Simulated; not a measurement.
# BeSF2: results and run times by method

BeSF2 has 4 atoms, and is taken here as neutral and with spin multiplicity 3, which need not be its ground state. A run at the CCSD(T)/def2-TZVPP level (123 basis functions) needed 2.5 min, on 1 thread of an Intel Xeon at 2.5 GHz (Skylake/Cascade Lake).

Neighbour distances: Be–S 2.34 Å, Be–F 1.42 Å. Single points, run with an electronic-structure code. Settings: unrestricted. Each one ran with 1 thread of an Intel Xeon at 2.5 GHz (Skylake/Cascade Lake).
- PBE0 (def2-TZVPD, 148 functions; also forces): 27 s; energy −612.45460 hartree, dipole 3.72 D
- CCSD(T) (def2-TZVPP, 123 functions; 7 frozen orbitals): 2.5 min; energy −612.01659 hartree, correlation energy −0.74044 hartree

No cost ratio is given, since the runs differ in settings.

The CCSD(T)/def2-TZVPP run was launched with `dft run input.yaml --threads 1 --pin off --max-ram 2610MiB --events-out events.jsonl --progress --plain --runs-dir runs`.

Each time is the wall time of a single run on a shared host, where other jobs can slow it. The program was a development build of December 2026, and later builds may differ in speed. Unless noted, its times include a search for a lower state from other starts. The results hold for the settings shown, and need not be converged.
